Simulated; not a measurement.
Pd3Te at 2 levels of theory: results, times and hardware

The system is a crystal of composition Pd3Te. A run at the r²SCAN level (8 atoms, 6×6×8 k mesh) took 33 s, on 1 thread of an Intel Xeon 6975P-C (Granite Rapids). Every run below took under a minute.

Starting cell: 8 atoms, space group P4/mbm, edges of 5.908, 5.908 and 4.165 Å, angles of 90°, 18.17 Å³ per atom. Relaxation of cell and atoms, computed with an electronic-structure code. Settings: plane waves to 420 eV with PAW; a 3×3×4 k mesh; no spin polarisation. PBE took 32 s on 1 thread of an Intel Xeon 6975P-C (Granite Rapids). Result: relaxed volume 17.42 Å³/atom, no gap.

Another cell: 8 atoms, space group P4/mbm, edges of 5.590, 5.590 and 4.479 Å, angles of 90°, 17.49 Å³ per atom. Single point with forces and stress, computed with an electronic-structure code. Settings: plane waves to 500 eV with PAW; a 6×6×8 k mesh; no spin polarisation. r²SCAN took 33 s on 1 thread of an Intel Xeon 6975P-C (Granite Rapids). Result: no gap, pressure −2.7 GPa, largest force 0.088 eV/Å.

The r²SCAN run was launched with:
    dft run input.yaml --threads 1 --pin off --max-ram 2560MiB --backend cpu --events-out ev --progress --plain --runs-dir out

Each time is the wall time of a single run on a host shared with other jobs, which makes it rough. The program was a development build of December 2026, and later builds may differ in speed. The results hold for the settings shown, and need not be converged.
